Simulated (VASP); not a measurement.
Timings for TeO: PBE and r²SCAN

The system is a crystal of composition TeO. A run at the r²SCAN level (8 atoms, 8×4×10 k mesh) needed 30 min in VASP, with 1 MPI rank on an AMD EPYC (Zen 5).

Cell: 8 atoms, space group Pbcm, edges of 4.764, 8.572 and 4.111 Å, angles of 90°, 20.98 Å³ per atom. Single points with forces and stress, run with VASP 6.6.1. Settings: an 8×4×10 k mesh; no spin polarisation.

Method  Basis                Gap (eV)  Pressure (GPa)  Largest force (eV/Å)  Wall time  Hardware
PBE     PAW (O, Te), 600 eV  0.38      0.0             0.091                 7.8 min    1 MPI rank, Intel Xeon
r²SCAN  PAW (O, Te), 660 eV  0.63      −2.8            0.602                 30 min     1 MPI rank, AMD EPYC (Zen 5)

No ratio is drawn from the two times, since the runs differ in hardware and settings. The time of r²SCAN includes a first step with PBE, which took 7.2 min.

Each step of the r²SCAN run was launched with:
    mpirun -np 1 vasp_std > vasp.out

Each time is the wall time of a single run on a host shared with other jobs, which makes it rough. Gaps are read on the k mesh, which can miss the band edges. Results belong to these settings; their convergence is not shown here.
